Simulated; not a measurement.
# MnHgO3: results and run times by method

The system is a crystal of composition MnHgO3. A run at the r²SCAN level (10 atoms, 8×8×8 k mesh) needed 42 s, on 1 thread of an Intel Xeon 6975P-C (Granite Rapids). Every run below took under a minute.

Cell: 10 atoms, space group Pm-3m, edges of 5.363 Å, angles of 60°, 10.91 Å³ per atom. Single points with forces, stress and populations, computed with an electronic-structure code. Settings: spin-polarised. Each one ran with 1 thread of an Intel Xeon 6975P-C (Granite Rapids).

| Method | Basis | k mesh | Gap (eV) | Pressure (GPa) | Wall time |
| --- | --- | --- | --- | --- | --- |
| PBE | PAW, 420 eV | 6×6×6 | none | 0.0 | 15 s |
| r²SCAN | PAW, 500 eV | 8×8×8 | none | −6.1 | 42 s |

No cost ratio is given, since the runs differ in settings.

The r²SCAN run was launched with `dft run input.yaml --threads 1 --pin off --max-ram 2560MiB --backend cpu --events-out ev --progress --plain --runs-dir out`.

Each time is the wall time of a single run on a host shared with other jobs, which makes it rough. The program was a development build of December 2026, and later builds may differ in speed. With spin, its times can include a search for a lower state. Some runs may not have reached the lowest state. Results belong to these settings; their convergence is not shown here.
